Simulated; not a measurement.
What PBE and CCSDT(Q) cost for Ge2Cl

Ge2Cl has 3 atoms, and is taken here as neutral and with spin multiplicity 2. A run at the CCSDT(Q)/cc-pVTZ level (120 basis functions) finished in 60 s, on one NVIDIA H100 GPU and 2 threads of an AMD EPYC 7R13 (Zen 3).

Neighbour distances: Ge–Ge 2.43 Å, Ge–Cl 2.40 Å. Single points, computed with an electronic-structure code.

Method    Basis                    Energy (hartree)  Correlation energy (hartree)  Wall time  Hardware                                            Notes
PBE       cc-pVTZ (120 functions)  −4613.50727       –                             6.0 s      1 × NVIDIA H100 + 2 threads, AMD EPYC 7R13 (Zen 3)  unrestricted
r²SCAN    cc-pVTZ (120 functions)  −4614.26277       –                             8.0 s      1 × NVIDIA H100 + 2 threads, AMD EPYC 7R13 (Zen 3)  unrestricted
HF        cc-pVTZ (120 functions)  −4610.34083       –                             18 s       1 thread, AMD EPYC 7R13 (Zen 3)                     unrestricted
B3LYP     cc-pVTZ (120 functions)  −4614.42289       –                             3.2 s      1 × NVIDIA H100 + 2 threads, AMD EPYC 7R13 (Zen 3)  unrestricted
PBE0      cc-pVTZ (120 functions)  −4613.64090       –                             3.2 s      1 × NVIDIA H100 + 2 threads, AMD EPYC 7R13 (Zen 3)  unrestricted
ωB97M-V   cc-pVTZ (120 functions)  −4614.06758       –                             9.0 s      1 × NVIDIA H100 + 2 threads, AMD EPYC 7R13 (Zen 3)  unrestricted
B2PLYP    cc-pVTZ (120 functions)  −4613.36208       –                             7.0 s      1 × NVIDIA H100 + 2 threads, AMD EPYC 7R13 (Zen 3)  33 frozen orbitals; unrestricted
MP2       cc-pVDZ (72 functions)   −4610.45182       −0.27358                      13 s       1 thread, Arm Neoverse V2                           33 frozen orbitals; restricted open-shell; no search from other starts; also forces
RPA@PBE   cc-pVTZ (120 functions)  −4610.91536       −0.62926                      6.0 s      1 × NVIDIA H100 + 2 threads, AMD EPYC 7R13 (Zen 3)  33 frozen orbitals; unrestricted
CCSD(T)   cc-pVTZ (120 functions)  −4610.75376       −0.41293                      15 s       1 × NVIDIA H100 + 2 threads, AMD EPYC 7R13 (Zen 3)  33 frozen orbitals; unrestricted
CCSDT(Q)  cc-pVTZ (120 functions)  −4610.75681       −0.41597                      60 s       1 × NVIDIA H100 + 2 threads, AMD EPYC 7R13 (Zen 3)  33 frozen orbitals; unrestricted

No ratio to PBE/cc-pVTZ is drawn for the higher levels, because of different hardware or settings or searches for a lower state. CCSDT(Q)/cc-pVTZ lies 3.05 millihartree below CCSD(T)/cc-pVTZ.

Another geometry was used too. Neighbour distances: Ge–Ge 2.48 Å, Ge–Cl 2.38 to 2.46 Å. The geometry need not be a minimum. Single points, run with an electronic-structure code. Settings: cc-pVDZ (72 functions). Each run used 1 thread of an Arm Neoverse V2.

Method           Energy (hartree)  Wall time  Notes
PBE              −4613.35186       8.0 s      unrestricted
SC-NEVPT2(3,10)  −4610.44856       22 s       frozen core; restricted open-shell

No ratio is drawn from the two times, since the runs differ in settings.

The CCSDT(Q)/cc-pVTZ run was launched with:
    dft run in.yaml --threads 2 --pin off --events-out ev --progress --plain --max-ram 24576MiB --backend cuda --devices 0, --max-vram 18GiB

Times are wall-clock times, each measured once on a host shared with other jobs, which makes it rough. Other jobs may have used the GPU too. The program was a development build of December 2026, and later builds may differ in speed. Unless noted, its times include a search for a lower state from other starts. Results belong to these settings; their convergence is not shown here.
